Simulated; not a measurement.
The cost of calculations on C5H6F2O2

C5H6F2O2 (SMILES C=C1CC(F)(F)OCO1) has 15 atoms, and is taken here as neutral and with spin multiplicity 1. A run at the r²SCAN-D4/def2-SVP level (156 basis functions) finished in 2.3 s, on 4 threads of an Arm Neoverse V1. Every run below took under ten seconds.

Neighbour distances: C–F 1.35 to 1.37 Å, C–O 1.36 to 1.41 Å, C–C 1.32 to 1.52 Å, C–H 1.07 to 1.10 Å. Single points, run with an electronic-structure code. Hardware for each run: 4 threads of an Arm Neoverse V1.

Method     Basis                     Energy (hartree)  Wall time  Notes
r²SCAN-D4  def2-SVP (156 functions)  −543.57955        2.3 s      no search from other starts
HF         STO-3G (51 functions)     −534.27814        0.24 s

No cost ratio is given, since the runs differ in settings.

The r²SCAN-D4/def2-SVP run was launched with:
    dft run input.yaml --threads 4 --pin off --max-ram 7830MiB --events-out events.jsonl --progress --plain --runs-dir runs

Each time is the wall time of a single run on a shared host, where other jobs can slow it. The program was a development build of December 2026, and later builds may differ in speed. Unless noted, its times include a search for a lower state from other starts. Results belong to these settings; their convergence is not shown here.
